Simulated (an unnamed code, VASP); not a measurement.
# What PBE and HSE06 cost for LiTlS3

The system is a crystal of composition LiTlS3. A run at the HSE06 level (10 atoms, 2×2×2 k mesh) took 18 min in VASP, with 1 MPI rank on an AMD EPYC 7R43 (Zen 3).

Starting cell: 10 atoms, space group C2/m, edges of 6.885, 6.885 and 6.838 Å, angles of 60.5°, 60.5° and 64.5°, 23.79 Å³ per atom. Relaxation of cell and atoms, computed with the unnamed code. Further output: DOS, populations and fields on a grid. Settings: plane waves to 420 eV with PAW; a 3×3×4 k mesh; no spin polarisation; started from an earlier run; PBE. Result: relaxed volume 23.86 Å³/atom, no gap.

The cell is the same as at the start above. Single point with forces and stress, computed with VASP 6.6.1. Settings: plane waves to 520 eV with PAW (Li_sv, S, Tl_d); a 2×2×2 k mesh; no spin polarisation. HSE06 (PRECFOCK = Fast) took 18 min with 1 MPI rank on an AMD EPYC 7R43 (Zen 3). Result: no gap, largest force 9.282 eV/Å.

The forces show that the atoms are well away from equilibrium. The time of HSE06 includes a first step with PBE, which took 1.8 min.

Each step of the HSE06 run was launched with `mpirun -np 1 vasp_std > vasp.out`.

Times are wall-clock times, each measured once on a host shared with other jobs, which makes it rough. The unnamed code was a development build of December 2026. The 2×2×2 mesh is coarse, and a denser one would cost more. The results hold for the settings shown, and need not be converged.
